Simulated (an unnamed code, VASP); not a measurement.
# Cu2Se: results and run times by method

The system is a crystal of composition Cu2Se. A relaxation of cell and atoms at the r²SCAN+U level (6 atoms, 4×4×4 k mesh) needed 16 s in the unnamed code, on 2 threads of an AMD EPYC 9R45 (Zen 5).

Starting cell: 6 atoms, space group Pn-3m, edges of 4.724 Å, angles of 90°, 17.57 Å³ per atom. Relaxation of cell and atoms, run with the unnamed code. Settings: plane waves to 500 eV with PAW; a 4×4×4 k mesh; no spin polarisation. r²SCAN+U (U = 4 eV on Cu) took 16 s on 2 threads of an AMD EPYC 9R45 (Zen 5). Result: relaxed volume 23.48 Å³/atom, gap 2.41 eV.

Another cell: 6 atoms, space group Pn-3m, edges of 5.257 Å, angles of 90°, 24.22 Å³ per atom. Single point, run with VASP 6.6.1. Settings: plane waves to 600 eV with PAW (Cu, Se); a 4×4×4 k mesh; no spin polarisation; PBE+U (U = 4 eV on Cu). Result: gap 1.78 eV, pressure −0.2 GPa.

The r²SCAN+U run was launched with `dft run input.yaml --threads 2 --pin off --max-ram 5120MiB --backend cpu --events-out ev --progress --plain --runs-dir out`.

Each time is the wall time of a single run on a host shared with other jobs, which makes it rough. The unnamed code was a development build of December 2026, and later builds may differ in speed. Gaps are read on the k mesh, which can miss the band edges. The results hold for the settings shown, and need not be converged.
